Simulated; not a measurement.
# How long does PBE0 take for SnH4Cl?

SnH4Cl has 6 atoms, and is taken here as neutral and with spin multiplicity 2. A geometry optimisation at the PBE0/def2-SVP level (64 basis functions) needed 23 s, on 1 thread of an Arm Neoverse V1. Every run below took under a minute.

Neighbour distances at the start: Sn–Cl 2.37 Å, Sn–H 1.73 Å, H–H 0.72 Å. No bond of normal length joins SnH2Cl and H2, which come within 2.94 Å. Geometry optimisation, run with an electronic-structure code. Settings: def2-SVP (64 functions); unrestricted; core potential. PBE0 took 23 s on 1 thread of an Arm Neoverse V1. Result: energy −676.56122 hartree, dipole 2.50 D.

Neighbour distances at the start: Sn–Cl 2.39 Å, Sn–H 1.75 Å, H–H 0.72 Å. No bond of normal length joins SnH2Cl and H2, which come within 2.94 Å. Geometry optimisation, run with an electronic-structure code. Settings: def2-SVP (64 functions); unrestricted; core potential. PBE took 15 s on 1 thread of an Arm Neoverse V1. Result: energy −676.50786 hartree, dipole 2.26 D.

The PBE0 run was launched with `dft run input.yaml --threads 1 --pin off --max-ram 2048MiB --backend cpu --events-out ev --progress --plain --runs-dir out`.

Each time is the wall time of a single run on a shared host, where other jobs can slow it. The times of the program are those of a development build of December 2026. Unless noted, its times include a search for a lower state from other starts. The results hold for the settings shown, and need not be converged.
